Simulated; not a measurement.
C2H2BF2N at 12 levels of theory: results, times and hardware

C2H2BF2N (SMILES FBC1(F)C=N1) has 8 atoms, and is taken here as neutral and with spin multiplicity 1. A run at the CCSD(T)/def2-TZVPP level (214 basis functions) took 55 s, on 2 threads of an Intel Xeon 6975P-C (Granite Rapids). Every run below took under a minute.

Neighbour distances include: C–F 1.37 Å, B–F 1.32 Å, C–N 1.25 to 1.52 Å, C–C 1.44 Å. Single points, run with an electronic-structure code. Each one ran with 2 threads of an Intel Xeon 6975P-C (Granite Rapids).

Method      Basis                       Energy (hartree)  Correlation energy (hartree)  HOMO–LUMO gap (eV)  Dipole (D)  Wall time  Notes
BLYP-D4     def2-TZVPP (214 functions)  −356.77162        –                             4.22                –           1.6 s
revPBE-D4   def2-TZVPP (214 functions)  −356.73147        –                             4.24                –           1.7 s
B97M-V      def2-TZVPP (214 functions)  −356.75643        –                             4.90                –           7.0 s
r²SCAN-D4   def2-TZVPP (214 functions)  −356.65058        –                             4.71                2.88        3.8 s      also forces
HF          def2-TZVPP (214 functions)  −355.03149        –                             –                   –           1.2 s
HSE06-D4    def2-TZVPP (214 functions)  −356.42911        –                             5.88                –           2.9 s
PBE0-D4     def2-TZVPP (214 functions)  −356.44588        –                             6.67                –           2.5 s
r²SCANh-D4  def2-TZVPP (214 functions)  −356.63059        –                             5.63                –           3.7 s
PBE-QIDH    def2-TZVPP (214 functions)  −356.38875        –                             –                   –           5.5 s      6 frozen orbitals
MP2         def2-QZVPP (402 functions)  −356.22633        −1.17930                      –                   –           20 s       6 frozen orbitals
RPA@PBE     def2-TZVPP (214 functions)  −356.64420        −1.67889                      –                   –           4.6 s      6 frozen orbitals
CCSD(T)     def2-TZVPP (214 functions)  −356.18156        −1.15006                      –                   –           55 s       6 frozen orbitals

At the same numerical settings on the same kind of machine, PBE-QIDH/def2-TZVPP took about 3.6 times as long as BLYP-D4/def2-TZVPP, RPA@PBE/def2-TZVPP about 2.9 times and CCSD(T)/def2-TZVPP about 36 times. No ratio to BLYP-D4/def2-TZVPP is drawn for r²SCAN-D4/def2-TZVPP or MP2/def2-QZVPP, since the runs differ in settings.

The CCSD(T)/def2-TZVPP run was launched with:
    dft run in.yaml --threads 2 --pin off --events-out ev --progress --plain --max-ram 4352MiB

Times are wall-clock times, each measured once on a host shared with other jobs, which makes it rough. The times of the program are those of a development build of December 2026. Unless noted, its times include a search for a lower state from other starts. Results belong to these settings; their convergence is not shown here.
